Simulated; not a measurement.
# How long does r²SCAN take for CH4OSb?

CH4OSb has 7 atoms, and is taken here with a charge of −1 and with spin multiplicity 1. A run at the r²SCAN-D4/def2-SVPD level (107 basis functions) needed 2.1 s, on 2 threads of an Arm Neoverse V1. Every run below took under ten seconds.

Neighbour distances: Sb–O 2.54 Å, C–O 1.26 Å, Sb–H 1.77 to 1.86 Å, C–H 1.10 Å. Single points, computed with an electronic-structure code. Hardware for each run: 2 threads of an Arm Neoverse V1.
- r²SCAN-D4 (def2-SVPD, 107 functions; no search from other starts; core potential): 2.1 s; energy −355.88125 hartree
- HF (STO-3G, 41 functions): 0.30 s; energy −6364.65325 hartree

No ratio is drawn from the two times, since the runs differ in settings.

The r²SCAN-D4/def2-SVPD run was launched with `dft run input.yaml --threads 2 --pin off --max-ram 4350MiB --events-out events.jsonl --progress --plain --runs-dir runs`.

Times are wall-clock times, each measured once on a shared host, where other jobs can slow it. The program was a development build of December 2026, and later builds may differ in speed. Unless noted, its times include a search for a lower state from other starts. Results belong to these settings; their convergence is not shown here.
